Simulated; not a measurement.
Si31N: results and run times by method

The system is a supercell of composition Si31N with a charge of +1 per cell. A run at the HSE06 level (32 atoms, 1×1×1 shifted k mesh) needed 11 s, on one NVIDIA H100 GPU and 2 threads of an AMD EPYC 7R13 (Zen 3), building on an earlier run. Every run below took under a minute.

Cell: 32 atoms, edges of 9.474 Å, angles of 109.5°, 20.46 Å³ per atom. Single points with forces, run with an electronic-structure code. Settings: a 1×1×1 shifted k mesh; no spin polarisation. Hardware for each run: one NVIDIA H100 GPU and 2 threads of an AMD EPYC 7R13 (Zen 3).

Method  Basis                         Gap (eV)  Largest force (eV/Å)  Wall time  Notes
PBE     PAW (an earlier set), 550 eV  0.68      0.008                 4.9 s
r²SCAN  PAW (an earlier set), 500 eV  0.88      0.024                 4.1 s
HSE06   PAW (an earlier set), 420 eV  1.40      0.138                 11 s       started from an earlier run; also populations and analysis of states

No ratio to PBE is drawn for r²SCAN or HSE06, since the runs differ in settings. At one k point in this cell, the results of HSE06 may be off.

Each time is the wall time of a single run on a shared host, where other jobs can slow it. Other jobs may have used the GPU too. The times of the program are those of a development build of December 2026. Gaps lie between the cell's highest filled and lowest empty level on the k mesh. The 1×1×1 mesh is coarse, and a denser one would cost more. Results belong to these settings; their convergence is not shown here.
